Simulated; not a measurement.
# How long does CCSD(T) take for C2H7NO?

C2H7NO (SMILES C.NC=O) has 11 atoms, and is taken here as neutral and with spin multiplicity 1. A run at the CCSD(T)/def2-TZVPPD level (270 basis functions) finished in 48 s, on 4 threads of an AMD EPYC 9R45 (Zen 5). Every run below took under a minute.

Neighbour distances: C–O 1.21 Å, C–N 1.35 Å, N–H 1.00 to 1.01 Å, C–H 1.09 to 1.11 Å. No bond of normal length joins CH4 and CH3NO, which come within 2.42 Å. Single points, run with an electronic-structure code. Each run used 4 threads of an AMD EPYC 9R45 (Zen 5).

| Method | Basis | Energy (hartree) | Correlation energy (hartree) | HOMO–LUMO gap (eV) | Wall time | Notes |
| --- | --- | --- | --- | --- | --- | --- |
| BLYP-D4 | def2-TZVPPD (270 functions) | −210.44449 | – | – | 0.90 s |  |
| PBE-D4 | def2-TZVPPD (270 functions) | −210.25096 | – | – | 0.80 s |  |
| B97M-V | def2-TZVPPD (270 functions) | −210.47069 | – | – | 2.6 s |  |
| r²SCAN-D4 | def2-TZVPPD (270 functions) | −210.38449 | – | – | 1.3 s |  |
| HF | STO-3G (27 functions) | −206.41114 | – | – | 0.10 s |  |
| B3LYP-D4 | def2-TZVPPD (270 functions) | −210.52203 | – | – | 1.1 s |  |
| PBE0-D4 | def2-TZVPPD (270 functions) | −210.26110 | – | 7.75 | 0.95 s |  |
| ωB97M-V | def2-TZVPPD (270 functions) | −210.40591 | – | – | 2.6 s |  |
| B2PLYP | def2-TZVPPD (270 functions) | −210.33615 | – | – | 2.2 s | 4 frozen orbitals |
| MP2 | def2-QZVPPD (486 functions) | −210.09364 | −0.85924 | – | 9.5 s | 4 frozen orbitals |
| CCSD(T) | def2-TZVPPD (270 functions) | −210.09433 | −0.86929 | – | 48 s | 4 frozen orbitals |

On like hardware and at like settings, ωB97M-V/def2-TZVPPD took about as long as B97M-V/def2-TZVPPD, B2PLYP/def2-TZVPPD about 0.85 times as long and CCSD(T)/def2-TZVPPD about 18 times as long. A ratio under one can come from fewer iterations or a quieter host. No ratio to B97M-V/def2-TZVPPD is drawn for PBE0-D4/def2-TZVPPD or MP2/def2-QZVPPD, because of different settings or a very short run.

The CCSD(T)/def2-TZVPPD run was launched with `dft run in.yaml --threads 4 --pin off --events-out ev --progress --plain --max-ram 9574MiB`.

Times are wall-clock times, each measured once on a host shared with other jobs, which makes it rough. The times of the program are those of a development build of December 2026. Unless noted, its times include a search for a lower state from other starts. The results hold for the settings shown, and need not be converged.
